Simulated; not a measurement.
# Timings for C23H26F6INO4S2: PBE, PBE0 and more

C23H26F6INO4S2 has 63 atoms, and is taken here with a charge of +1 and with spin multiplicity 2. A run at the PBE0-D4/def2-SVP level (668 basis functions) needed 28 s, on one NVIDIA H100 GPU and 2 threads of an AMD EPYC 7R13 (Zen 3). Every run below took under a minute.

Neighbour distances include: C–I 2.13 to 2.14 Å, S–O 1.48 Å, N–S 1.63 Å, C–S 1.90 Å. No bond of normal length joins C20H26I and C3F6NO4S2, which come within 2.52 Å. Single points, computed with an electronic-structure code. Settings: def2-SVP (668 functions); unrestricted; no search from other starts; density fitting; core potential. Hardware for each run: one NVIDIA H100 GPU and 2 threads of an AMD EPYC 7R13 (Zen 3).
- PBE-D4 (started from an earlier run): 22 s; energy −2936.44106 hartree
- B97M-V (started from an earlier run): 33 s; energy −2938.20663 hartree
- PBE0-D4: 28 s; energy −2936.55213 hartree

No ratio to PBE-D4 is drawn for B97M-V or PBE0-D4, because of different settings or a start from an earlier run.

The PBE0-D4 run was launched with `dft run in.yaml --threads 2 --pin off --events-out ev --progress --plain --max-ram 32768MiB --backend cuda --devices 0, --max-vram 18GiB`.

Times are wall-clock times, each measured once on a host shared with other jobs, which makes it rough. Other jobs may have used the GPU too. The program was a development build of December 2026, and later builds may differ in speed. Results belong to these settings; their convergence is not shown here.
